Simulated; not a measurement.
# How long does PBE0 take for CH3F3SSn?

CH3F3SSn (SMILES C[S][Sn]([F])([F])[F]) has 9 atoms, and is taken here as neutral and with spin multiplicity 3, which need not be its ground state. A run at the PBE0/def2-SVPD level (172 basis functions) needed 8.4 s, on 2 threads of an AMD EPYC 9B14 (Zen 4).

Neighbour distances: Sn–S 2.34 Å, Sn–F 1.89 to 1.90 Å, C–S 1.82 Å, C–H 1.09 Å. Single points with forces, run with an electronic-structure code. Settings: unrestricted. Each run used 4 threads of an Intel Xeon Platinum 8259CL (Cascade Lake).

| Method | Basis | Energy (hartree) | Dipole (D) | Wall time | Notes |
| --- | --- | --- | --- | --- | --- |
| BLYP-D3(BJ)-ATM | ANO-RCC-VTZP (264 functions) | −6915.87055 | 8.17 | 36 s |  |
| r²SCAN | def2-mTZVPP (169 functions) | −951.96671 | 8.10 | 27 s | core potential |

No cost ratio is given, since the runs differ in settings.

Another geometry was used too. Neighbour distances: Sn–S 2.37 Å, Sn–F 1.91 to 1.92 Å, C–S 1.83 Å, C–H 1.10 Å. Single point, run with an electronic-structure code. Settings: def2-SVPD (172 functions); unrestricted; core potential. PBE0 took 8.4 s on 2 threads of an AMD EPYC 9B14 (Zen 4). Result: energy −951.07666 hartree.

The PBE0/def2-SVPD run was launched with `dft run input.yaml --threads 2 --pin off --max-ram 5220MiB --events-out events.jsonl --progress --plain --runs-dir runs`.

Each time is the wall time of a single run on a shared host, where other jobs can slow it. The program was a development build of December 2026, and later builds may differ in speed. Unless noted, its times include a search for a lower state from other starts. The results hold for the settings shown, and need not be converged.
